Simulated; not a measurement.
# The cost of calculations on Si2H3OF2

Si2H3OF2 has 8 atoms, and is taken here with a charge of −1 and with spin multiplicity 1. A run at the PBE0/def2-TZVPD level (233 basis functions) took 3.9 s, on 2 threads of an Arm Neoverse V2.

Neighbour distances: Si–F 1.58 Å, Si–O 1.60 to 1.65 Å, Si–H 1.46 to 1.49 Å. Single point with forces, run with an electronic-structure code. Settings: def2-TZVPD (233 functions); no search from other starts. LC-ωPBE took 15 s on 4 threads of an Arm Neoverse V1. Result: energy −855.71749 hartree.

Another geometry was used too. Neighbour distances: Si–F 1.62 Å, Si–O 1.64 to 1.69 Å, Si–H 1.48 to 1.51 Å. Single point, run with an electronic-structure code. Settings: def2-TZVPD (233 functions); no search from other starts. PBE0 took 3.9 s on 2 threads of an Arm Neoverse V2. Result: energy −855.53561 hartree.

The PBE0 run was launched with `dft run input.yaml --threads 2 --pin off --max-ram 4350MiB --events-out events.jsonl --progress --plain --runs-dir runs`.

Times are wall-clock times, each measured once on a host shared with other jobs, which makes it rough. The times of the program are those of a development build of December 2026. Results belong to these settings; their convergence is not shown here.
